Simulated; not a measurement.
# Timings for C4H6OSSi: r²SCAN, CCSD(T) and more

C4H6OSSi (SMILES [SiH3]c1ccoc1S) has 13 atoms, and is taken here as neutral and with spin multiplicity 1. A run at the CCSD(T)/def2-SVP level (136 basis functions) finished in 16 s, on 2 threads of an Intel Xeon 6975P-C (Granite Rapids). Every run below took under a minute.

Neighbour distances include: C–S 1.76 Å, Si–C 1.88 Å, C–O 1.35 to 1.36 Å, C–C 1.36 to 1.44 Å. Single points, run with an electronic-structure code. Each run used 2 threads of an Intel Xeon 6975P-C (Granite Rapids).
- PBE0 (def2-SVPD, 202 functions; also forces): 6.3 s; energy −918.02103 hartree, HOMO–LUMO gap 6.03 eV, dipole 1.46 D
- MP2 (def2-TZVPP, 323 functions; 15 frozen orbitals): 12 s; energy −917.52969 hartree, correlation energy −1.16560 hartree
- CCSD(T) (def2-SVP, 136 functions; 15 frozen orbitals): 16 s; energy −916.89232 hartree, correlation energy −1.02958 hartree

No ratio to PBE0/def2-SVPD is drawn for MP2/def2-TZVPP or CCSD(T)/def2-SVP, since the runs differ in settings.

Another geometry was used too. Neighbour distances include: C–S 1.75 Å, Si–C 1.87 Å, C–O 1.35 Å, C–C 1.36 to 1.43 Å. Single point, run with an electronic-structure code. Settings: def2-SVP (136 functions); no search from other starts. r²SCAN-D4 took 1.7 s on 2 threads of an Intel Xeon 6975P-C (Granite Rapids). Result: energy −918.34456 hartree, HOMO–LUMO gap 4.48 eV.

The CCSD(T)/def2-SVP run was launched with `dft run input.yaml --threads 2 --pin off --max-ram 5220MiB --events-out events.jsonl --progress --plain --runs-dir runs`.

Each time is the wall time of a single run on a shared host, where other jobs can slow it. The program was a development build of December 2026, and later builds may differ in speed. Unless noted, its times include a search for a lower state from other starts. Results belong to these settings; their convergence is not shown here.
